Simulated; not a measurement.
The cost of calculations on Si3H5F

Si3H5F (SMILES F[SiH]1[SiH2][SiH2]1) has 9 atoms, and is taken here as neutral and with spin multiplicity 1. A run at the CCSD(T)/def2-TZVPP level (227 basis functions) finished in 76 s, on 2 threads of an Arm Neoverse V2. Every run below took under five minutes.

Neighbour distances: Si–Si 2.31 to 2.37 Å, Si–F 1.60 Å, Si–H 1.48 to 1.49 Å. Single points, computed with an electronic-structure code. Each run used 2 threads of an Arm Neoverse V2.

Method     Basis                       Energy (hartree)  Correlation energy (hartree)  HOMO–LUMO gap (eV)  Dipole (D)  Wall time  Notes
LDA        def2-TZVPP (227 functions)  −967.26934        –                             3.46                –           1.4 s
BLYP-D4    def2-TZVPP (227 functions)  −971.40418        –                             3.63                –           2.4 s
B97M-V     def2-TZVPP (227 functions)  −971.16084        –                             3.89                –           12 s
r²SCAN-D4  def2-TZVPP (227 functions)  −971.29467        –                             3.92                1.20        6.0 s      also forces
HSE06-D4   def2-TZVPP (227 functions)  −970.93340        –                             4.63                –           4.0 s
LC-ωPBE    def2-TZVPP (227 functions)  −971.08002        –                             10.07               –           3.1 s
PBE0-D4    def2-TZVPP (227 functions)  −970.95797        –                             5.40                –           3.7 s
PBE-QIDH   def2-TZVPP (227 functions)  −970.67843        –                             –                   –           6.5 s      16 frozen orbitals
MP2        def2-QZVPP (417 functions)  −969.92229        −0.66181                      –                   –           19 s       16 frozen orbitals
RPA@PBE    def2-TZVPP (227 functions)  −970.23974        −1.07527                      –                   –           5.5 s      16 frozen orbitals
CCSD(T)    def2-TZVPP (227 functions)  −969.91510        −0.68580                      –                   –           76 s       16 frozen orbitals

At the same numerical settings on the same kind of machine, PBE-QIDH/def2-TZVPP took about 4.5 times as long as LDA/def2-TZVPP, RPA@PBE/def2-TZVPP about 3.8 times and CCSD(T)/def2-TZVPP about 52 times. No ratio to LDA/def2-TZVPP is drawn for r²SCAN-D4/def2-TZVPP or MP2/def2-QZVPP, since the runs differ in settings.

The CCSD(T)/def2-TZVPP run was launched with:
    dft run in.yaml --threads 2 --pin off --events-out ev --progress --plain --max-ram 4352MiB

Times are wall-clock times, each measured once on a host shared with other jobs, which makes it rough. The program was a development build of December 2026, and later builds may differ in speed. Unless noted, its times include a search for a lower state from other starts. Results belong to these settings; their convergence is not shown here.
